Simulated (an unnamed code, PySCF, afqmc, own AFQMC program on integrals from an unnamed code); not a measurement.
# CH3Si: results and run times by method

CH3Si has 5 atoms, and is taken here as neutral and with spin multiplicity 2. A run at the CCSDT(Q)/cc-pVTZ level (106 basis functions) took 27 s in the unnamed code, on one NVIDIA H100 GPU and 2 threads of an AMD EPYC 7R13 (Zen 3).

Neighbour distances: Si–C 1.70 Å, Si–H 1.50 Å, C–H 1.08 to 1.09 Å. Single points, computed with the unnamed code. Settings: unrestricted.

| Method | Basis | Energy (hartree) | Correlation energy (hartree) | Wall time | Hardware | Notes |
| --- | --- | --- | --- | --- | --- | --- |
| PBE | cc-pVTZ (106 functions) | −329.10965 | – | 2.6 s | 1 × NVIDIA H100 + 2 threads, AMD EPYC 7R13 (Zen 3) |  |
| r²SCAN | cc-pVTZ (106 functions) | −329.26482 | – | 4.5 s | 1 × NVIDIA H100 + 2 threads, AMD EPYC 7R13 (Zen 3) |  |
| HF | cc-pVTZ (106 functions) | −328.47558 | – | 2.1 s | 1 thread, AMD EPYC 7R13 (Zen 3) |  |
| B3LYP | cc-pVTZ (106 functions) | −329.33996 | – | 4.2 s | 1 × NVIDIA H100 + 2 threads, AMD EPYC 7R13 (Zen 3) |  |
| PBE0 | cc-pVTZ (106 functions) | −329.14066 | – | 4.4 s | 1 × NVIDIA H100 + 2 threads, AMD EPYC 7R13 (Zen 3) |  |
| ωB97M-V | cc-pVTZ (106 functions) | −329.26349 | – | 4.5 s | 1 × NVIDIA H100 + 2 threads, AMD EPYC 7R13 (Zen 3) |  |
| B2PLYP | cc-pVTZ (106 functions) | −329.15463 | – | 3.2 s | 1 × NVIDIA H100 + 2 threads, AMD EPYC 7R13 (Zen 3) | 6 frozen orbitals |
| RPA@PBE | cc-pVTZ (106 functions) | −328.93862 | −0.49389 | 4.7 s | 1 × NVIDIA H100 + 2 threads, AMD EPYC 7R13 (Zen 3) | 6 frozen orbitals |
| CCSD(T) | cc-pVTZ (106 functions) | −328.77669 | −0.30110 | 20 s | 1 × NVIDIA H100 + 2 threads, AMD EPYC 7R13 (Zen 3) | 6 frozen orbitals |
| CCSD(T) | def2-QZVPP (217 functions) | −328.80050 | −0.31608 | 15 s | 1 × NVIDIA H100 + 1 thread, AMD EPYC 7R13 (Zen 3) | 6 frozen orbitals |
| CCSDT(Q) | cc-pVTZ (106 functions) | −328.78004 | −0.30445 | 27 s | 1 × NVIDIA H100 + 2 threads, AMD EPYC 7R13 (Zen 3) | 6 frozen orbitals |

No ratio to PBE/cc-pVTZ is drawn for the higher levels, because of different hardware or settings or searches for a lower state. ⟨S²⟩ of the unrestricted determinant reaches 1.19, against 0.75 for a pure spin state. CCSDT(Q)/cc-pVTZ lies 3.35 millihartree below CCSD(T)/cc-pVTZ. The T1 diagnostic reaches 0.077, so coupled cluster is less dependable here than usual. A busy host probably lengthened several of these runs.

The geometry is the same as above. Single points, run with afqmc (an in-house AFQMC program). Settings: cc-pVDZ (47 functions); unrestricted; 11 correlated electrons; integrals made beforehand.

| Method | Energy (hartree) | Hardware | Notes |
| --- | --- | --- | --- |
| AFQMC/HF | −328.70910 | 1 thread, Arm Neoverse V1 | phaseless, with the HF trial state; statistical error 1.82 millihartree |
| AFQMC/HF | −328.70420 | 1 × NVIDIA H100 + 2 threads, AMD EPYC 7R13 (Zen 3) | phaseless, with the HF trial state; statistical error 0.85 millihartree |

Neighbour distances: Si–C 1.70 Å, Si–H 1.50 Å, C–H 1.08 to 1.09 Å. Single points, computed with PySCF 2.14.0. Settings: def2-TZVP (86 functions); unrestricted. Hardware for each run: 1 thread of an Arm Neoverse V2.

| Method | Energy (hartree) | Correlation energy (hartree) | Dipole (D) | Notes |
| --- | --- | --- | --- | --- |
| PBE | −329.10823 | – | 0.50 |  |
| r²SCAN | −329.26189 | – | 0.52 |  |
| PBE0 | −329.13861 | – | 0.63 |  |
| B2PLYP | −329.14942 | – | – | 6 frozen orbitals |
| CCSD(T) | −328.76520 | −0.29236 | – | 6 frozen orbitals |

No ratio to PBE is drawn for the higher levels, since the runs differ in settings. ⟨S²⟩ of the unrestricted determinant reaches 1.18, against 0.75 for a pure spin state. The T1 diagnostic reaches 0.067, so coupled cluster is less dependable here than usual.

The CCSDT(Q)/cc-pVTZ run was launched with `dft run in.yaml --threads 2 --pin off --events-out ev --progress --plain --max-ram 16896MiB --backend cuda --devices 0, --max-vram 18GiB`.

Each time is the wall time of a single run on a host shared with other jobs, which makes it rough. Other jobs may have used the GPU too. The unnamed code was a development build of December 2026, and later builds may differ in speed. Unless noted, its times include a search for a lower state from other starts. Results belong to these settings; their convergence is not shown here.
